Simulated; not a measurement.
# Si12N15Cl at 4 levels of theory: results, times and hardware

The system is a supercell of composition Si12N15Cl with a charge of +2 per cell. A run at the HSE06 level (28 atoms, 1×1×1 shifted k mesh) took 7.2 s, on 8 threads of an AMD EPYC 7R43 (Zen 3), building on an earlier run.

Cell: 28 atoms, edges of 7.663, 7.663 and 5.852 Å, angles of 90°, 90° and 120°, 10.63 Å³ per atom. Single points with forces, computed with an electronic-structure code. Settings: a 1×1×1 shifted k mesh; no spin polarisation. Each one ran with 8 threads of an AMD EPYC 7R43 (Zen 3).

| Method | Basis | Gap (eV) | Largest force (eV/Å) | Wall time | Notes |
| --- | --- | --- | --- | --- | --- |
| LDA | PAW (an earlier set), 420 eV | 4.42 | 0.166 | 1.4 s |  |
| PBE | PAW (an earlier set), 550 eV | 4.53 | 0.007 | 2.0 s |  |
| r²SCAN | PAW (an earlier set), 500 eV | 5.12 | 0.333 | 2.3 s |  |
| HSE06 | PAW (an earlier set), 420 eV | 6.02 | 0.350 | 7.2 s | started from an earlier run; also populations and analysis of states |

No ratio to PBE is drawn for r²SCAN or HSE06, since the runs differ in settings. From LDA to HSE06 the gap goes from 4.42 to 6.02 eV.

The HSE06 run was launched with `dft run input.yaml --threads 8 --pin off --max-ram 18841MiB --backend cpu --events-out ev --progress --plain --runs-dir out`.

Each time is the wall time of a single run on a host shared with other jobs, which makes it rough. The times of the program are those of a development build of December 2026. Gaps lie between the cell's highest filled and lowest empty level on the k mesh. The 1×1×1 mesh is coarse, and a denser one would cost more. Results belong to these settings; their convergence is not shown here.
